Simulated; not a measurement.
# Timings for EuNiGe2: PBE, r²SCAN and more

The system is a crystal of composition EuNiGe2. A relaxation of cell and atoms at the r²SCAN level (8 atoms, 8×8×8 k mesh) took 2.8 min, on 8 threads of an Intel Xeon 6975P-C (Granite Rapids).

Starting cell: 8 atoms, space group Cmcm, edges of 8.789, 8.789 and 4.199 Å, angles of 90°, 90° and 151.5°, 19.35 Å³ per atom. Relaxations of cell and atoms, run with an electronic-structure code. Further output: populations. Settings: an 8×8×8 k mesh; spin-polarised.

| Method | Basis | Relaxed volume (Å³/atom) | Gap (eV) | Net moment (μB) | Wall time | Hardware | Notes |
| --- | --- | --- | --- | --- | --- | --- | --- |
| PBE | PAW, 420 eV | 19.11 | none | 13.58 | 2.9 min | 8 threads, Arm Neoverse V2 | also fields on a grid |
| PBEsol | PAW, 420 eV | 18.12 | none | 13.53 | 56 s | 8 threads, AMD EPYC 9R45 (Zen 5) |  |
| r²SCAN | PAW, 500 eV | 18.73 | none | 13.64 | 2.8 min | 8 threads, Intel Xeon 6975P-C (Granite Rapids) | also fields on a grid |

No ratio to PBE is drawn for r²SCAN, since the runs differ in hardware and settings.

The r²SCAN run was launched with `dft run input.yaml --threads 8 --pin off --max-ram 14336MiB --backend cpu --events-out ev --progress --plain --runs-dir out`.

Each time is the wall time of a single run on a shared host, where other jobs can slow it. The times of the program are those of a development build of December 2026. Some runs may not have reached the lowest state. Results belong to these settings; their convergence is not shown here.
